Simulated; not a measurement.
# How long does r²SCAN take for C4H8OSi?

C4H8OSi (SMILES C=C([SiH3])C=CO) has 14 atoms, and is taken here as neutral and with spin multiplicity 1. A run at the r²SCAN-D4/def2-SVP level (128 basis functions) finished in 1.8 s, on 2 threads of an Intel Xeon 6975P-C (Granite Rapids). Every run below took under ten seconds.

Neighbour distances include: Si–C 1.89 Å, C–O 1.36 Å, C–C 1.33 to 1.45 Å, Si–H 1.46 to 1.47 Å. Single points, computed with an electronic-structure code. Each run used 2 threads of an Intel Xeon 6975P-C (Granite Rapids).
- r²SCAN-D4 (def2-SVP, 128 functions; no search from other starts): 1.8 s; energy −521.47692 hartree, HOMO–LUMO gap 4.00 eV
- HF (STO-3G, 42 functions): 0.26 s; energy −513.63663 hartree

No cost ratio is given, since the runs differ in settings.

The r²SCAN-D4/def2-SVP run was launched with `dft run input.yaml --threads 2 --pin off --max-ram 5220MiB --events-out events.jsonl --progress --plain --runs-dir runs`.

Each time is the wall time of a single run on a host shared with other jobs, which makes it rough. The program was a development build of December 2026, and later builds may differ in speed. Unless noted, its times include a search for a lower state from other starts. Results belong to these settings; their convergence is not shown here.
